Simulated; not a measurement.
The cost of calculations on C2H4FIn

C2H4FIn (SMILES [F][In]1[CH2][CH2]1) has 8 atoms, and is taken here as neutral and with spin multiplicity 1. A run at the CCSD(T)/def2-TZVPP level (199 basis functions) finished in 2.0 min, on 2 threads of an Arm Neoverse V2. Every run below took under five minutes.

Neighbour distances: In–F 1.93 Å, In–C 2.11 to 2.12 Å, C–C 1.59 Å, C–H 1.09 Å. Single points, computed with an electronic-structure code. Settings: core potential. Each run used 2 threads of an Arm Neoverse V2.

Method     Basis                       Energy (hartree)  Correlation energy (hartree)  HOMO–LUMO gap (eV)  Dipole (D)  Wall time  Notes
BLYP-D4    def2-TZVPP (199 functions)  −368.52559        –                             1.51                –           2.1 s
revPBE-D4  def2-TZVPP (199 functions)  −368.61667        –                             1.63                –           2.3 s
B97M-V     def2-TZVPP (199 functions)  −368.57190        –                             1.82                –           12 s
r²SCAN-D4  def2-TZVPP (199 functions)  −368.58654        –                             1.94                1.70        5.5 s      also forces
HSE06-D4   def2-TZVPP (199 functions)  −368.40441        –                             2.70                –           3.1 s
PBE0-D4    def2-TZVPP (199 functions)  −368.41475        –                             3.47                –           3.0 s
ωB97X-V    def2-TZVPP (199 functions)  −368.52540        –                             7.71                –           9.0 s
B2PLYP     def2-TZVPP (199 functions)  −368.26385        –                             –                   –           6.5 s      7 frozen orbitals
MP2        def2-QZVPP (373 functions)  −367.83551        −1.12019                      –                   –           23 s       7 frozen orbitals
RPA@PBE    def2-TZVPP (199 functions)  −367.99573        −1.34935                      –                   –           8.0 s      7 frozen orbitals
CCSD(T)    def2-TZVPP (199 functions)  −367.63445        −0.92926                      –                   –           2.0 min    7 frozen orbitals

With matching settings and hardware, B2PLYP/def2-TZVPP took about 3.0 times as long as BLYP-D4/def2-TZVPP, RPA@PBE/def2-TZVPP about 3.7 times and CCSD(T)/def2-TZVPP about 55 times. No ratio to BLYP-D4/def2-TZVPP is drawn for r²SCAN-D4/def2-TZVPP or MP2/def2-QZVPP, since the runs differ in settings.

The CCSD(T)/def2-TZVPP run was launched with:
    dft run in.yaml --threads 2 --pin off --events-out ev --progress --plain --max-ram 4352MiB

Times are wall-clock times, each measured once on a host shared with other jobs, which makes it rough. The program was a development build of December 2026, and later builds may differ in speed. Unless noted, its times include a search for a lower state from other starts. The results hold for the settings shown, and need not be converged.
